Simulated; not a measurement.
# Timings for C2H10GeO2Si: r²SCAN, CCSD(T) and more

C2H10GeO2Si (SMILES CCO[SiH2][O][GeH3]) has 16 atoms, and is taken here as neutral and with spin multiplicity 1. A run at the CCSD(T)/def2-SVP level (156 basis functions) took 60 s, on 2 threads of an Intel Xeon at 2.7 GHz. Every run below took under five minutes.

Neighbour distances include: Ge–O 1.79 Å, Si–O 1.65 to 1.67 Å, C–O 1.42 Å, C–C 1.52 Å. Single points, computed with an electronic-structure code. Hardware for each run: 2 threads of an Intel Xeon at 2.7 GHz.

| Method | Basis | Energy (hartree) | Correlation energy (hartree) | Wall time | Notes |
| --- | --- | --- | --- | --- | --- |
| MP2 | def2-TZVPP (354 functions) | −2597.00899 | −1.20347 | 18 s | 18 frozen orbitals |
| CCSD(T) | def2-SVP (156 functions) | −2596.22254 | −1.06910 | 60 s | 18 frozen orbitals |

No ratio is drawn from the two times, since the runs differ in settings.

Another geometry was used too. Neighbour distances include: Ge–O 1.75 Å, Si–O 1.62 Å, C–O 1.40 Å, C–C 1.52 Å. Single point, run with an electronic-structure code. Settings: def2-SVP (156 functions); no search from other starts. r²SCAN-D4 took 3.0 s on 2 threads of an Intel Xeon at 2.7 GHz. Result: energy −2598.56460 hartree.

The CCSD(T)/def2-SVP run was launched with `dft run input.yaml --threads 2 --pin off --max-ram 5220MiB --events-out events.jsonl --progress --plain --runs-dir runs`.

Each time is the wall time of a single run on a host shared with other jobs, which makes it rough. The program was a development build of December 2026, and later builds may differ in speed. Unless noted, its times include a search for a lower state from other starts. The results hold for the settings shown, and need not be converged.
